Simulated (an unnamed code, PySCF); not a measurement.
# How long does mPW1PW91 take for C3H3N3O?

C3H3N3O (SMILES C=Nc1ncno1) has 10 atoms, and is taken here as neutral and with spin multiplicity 1. An NMR calculation at the mPW1PW91/def2-SVPD level (167 basis functions) took 9.0 s in PySCF, on 1 thread of an Arm Neoverse V2.

Neighbour distances: N–O 1.36 Å, C–O 1.34 Å, C–N 1.26 to 1.35 Å, C–H 1.07 to 1.09 Å. Single points, run with the unnamed code. Hardware for each run: 2 threads of an Arm Neoverse V2.

| Method | Basis | Energy (hartree) | Notes |
| --- | --- | --- | --- |
| r²SCAN-D4 | def2-SVP (113 functions) | −355.06730 | no search from other starts |
| HF | STO-3G (38 functions) | −348.93342 |  |

Another geometry was used too. Neighbour distances: N–O 1.36 Å, C–O 1.35 Å, C–N 1.26 to 1.35 Å, C–H 1.07 to 1.09 Å. NMR calculation, computed with PySCF 2.14.0 (with in-house routines). Settings: def2-SVPD (167 functions); density fitting. mPW1PW91 took 9.0 s on 1 thread of an Arm Neoverse V2. Result: mean C shielding 33.1 ppm, mean H shielding 23.65 ppm, HOMO–LUMO gap 5.58 eV.

The r²SCAN-D4/def2-SVP run was launched with `dft run input.yaml --threads 2 --pin off --max-ram 4350MiB --events-out events.jsonl --progress --plain --runs-dir runs`.

Times are wall-clock times, each measured once on a host shared with other jobs, which makes it rough. The unnamed code was a development build of December 2026. The results hold for the settings shown, and need not be converged.
